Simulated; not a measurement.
# C6H18MoN3O: results and run times by method

C6H18MoN3O has 29 atoms, and is taken here with a charge of +1 and with spin multiplicity 3, which need not be its ground state. A run at the PBE0-D4/def2-TZVP level (458 basis functions) finished in 7.0 s, on one NVIDIA H100 GPU and 2 threads of an AMD EPYC 7R13 (Zen 3). Every run below took under a minute.

Neighbour distances: Mo–O 1.71 Å, Mo–N 1.96 Å, C–N 1.45 Å, C–H 1.10 to 1.11 Å. Single points, run with an electronic-structure code. Settings: def2-TZVP (458 functions); unrestricted; no search from other starts; density fitting; core potential. Each run used one NVIDIA H100 GPU and 2 threads of an AMD EPYC 7R13 (Zen 3).

| Method | Energy (hartree) | Wall time | Notes |
| --- | --- | --- | --- |
| PBE-D4 | −546.61834 | 6.0 s | started from an earlier run |
| LC-ωPBE | −546.83020 | 12 s | started from an earlier run |
| PBE0-D4 | −546.58390 | 7.0 s |  |

No ratio to PBE-D4 is drawn for LC-ωPBE or PBE0-D4, because of different settings or a start from an earlier run.

The PBE0-D4 run was launched with `dft run in.yaml --threads 2 --pin off --events-out ev --progress --plain --max-ram 32768MiB --backend cuda --devices 0, --max-vram 18GiB`.

Each time is the wall time of a single run on a host shared with other jobs, which makes it rough. Other jobs may have used the GPU too. The program was a development build of December 2026, and later builds may differ in speed. Results belong to these settings; their convergence is not shown here.
